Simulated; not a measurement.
# What PBE and r²SCAN cost for ScAl

The system is a crystal of composition ScAl. A relaxation of cell and atoms at the r²SCAN level (4 atoms, 4×6×4 k mesh) finished in 23 s, on 1 thread of an Intel Xeon 6975P-C (Granite Rapids).

Starting cell: 4 atoms, space group Pmma, edges of 4.844, 3.205 and 4.945 Å, angles of 90°, 19.19 Å³ per atom. Relaxations of cell and atoms, computed with an electronic-structure code. Settings: a 4×6×4 k mesh; no spin polarisation.

| Method | Basis | Relaxed volume (Å³/atom) | Gap (eV) | Wall time | Hardware |
| --- | --- | --- | --- | --- | --- |
| PBE | PAW, 420 eV | 19.36 | none | 16 s | 1 thread, Intel Xeon Platinum 8259CL (Cascade Lake) |
| r²SCAN | PAW, 500 eV | 19.20 | none | 23 s | 1 thread, Intel Xeon 6975P-C (Granite Rapids) |

No ratio is drawn from the two times, since the runs differ in hardware and settings.

The r²SCAN run was launched with `dft run input.yaml --threads 1 --pin off --max-ram 3072MiB --backend cpu --events-out ev --progress --plain --runs-dir out`.

Each time is the wall time of a single run on a shared host, where other jobs can slow it. The times of the program are those of a development build of December 2026. The results hold for the settings shown, and need not be converged.
